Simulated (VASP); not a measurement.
# How long does r²SCAN take for B2P5?

The system is a crystal of composition B2P5. A run at the r²SCAN level (7 atoms, 8×8×6 k mesh) finished in 4.5 min in VASP, with 1 MPI rank on an Intel Xeon. Every run below took under five minutes.

Cell: 7 atoms, space group P-42m, edges of 4.553, 4.553 and 4.823 Å, angles of 90°, 14.28 Å³ per atom. Single points with forces and stress, run with VASP 6.6.1. Settings: an 8×8×6 k mesh; no spin polarisation.

| Method | Basis | Gap (eV) | Pressure (GPa) | Largest force (eV/Å) | Wall time | Hardware |
| --- | --- | --- | --- | --- | --- | --- |
| PBE | PAW (B, P), 520 eV | none | −0.2 | 0.041 | 3.1 min | 1 MPI rank, Intel Xeon Platinum 8259CL (Cascade Lake) |
| r²SCAN | PAW (B, P), 550 eV | none | −1.6 | 0.360 | 4.5 min | 1 MPI rank, Intel Xeon |

No ratio is drawn from the two times, since the runs differ in hardware and settings. The time of r²SCAN includes a first step with PBE, which took 82 s.

Each step of the r²SCAN run was launched with `mpirun -np 1 vasp_std > vasp.out`.

Each time is the wall time of a single run on a host shared with other jobs, which makes it rough. Results belong to these settings; their convergence is not shown here.
